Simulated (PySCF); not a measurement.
# What PBE0 and HSE06 cost for C7H4ClNO

C7H4ClNO (SMILES Clc1ccc2cnoc2c1) has 14 atoms, and is taken here as neutral and with spin multiplicity 1. An NMR calculation at the HSE06/pcSseg-1 level (197 basis functions) finished in 47 s in PySCF, on 1 thread of an Intel Xeon Platinum 8488C (Sapphire Rapids).

Neighbour distances include: C–Cl 1.72 Å, N–O 1.36 Å, C–O 1.34 Å, C–N 1.29 Å. NMR calculations, run with PySCF 2.14.0 (with in-house routines). Settings: pcSseg-1 (197 functions); density fitting. Each one ran with 1 thread of an Intel Xeon Platinum 8488C (Sapphire Rapids).

| Method | Mean C shielding (ppm) | Mean H shielding (ppm) | HOMO–LUMO gap (eV) | Wall time | Notes |
| --- | --- | --- | --- | --- | --- |
| HSE06 | 47.8 | 23.69 | 5.01 | 47 s |  |
| PBE0 | 48.7 | 23.67 | 5.76 | 36 s | also field gradients |

No ratio is drawn from the two times, since the runs differ in settings.

Times are wall-clock times, each measured once on a shared host, where other jobs can slow it. Results belong to these settings; their convergence is not shown here.
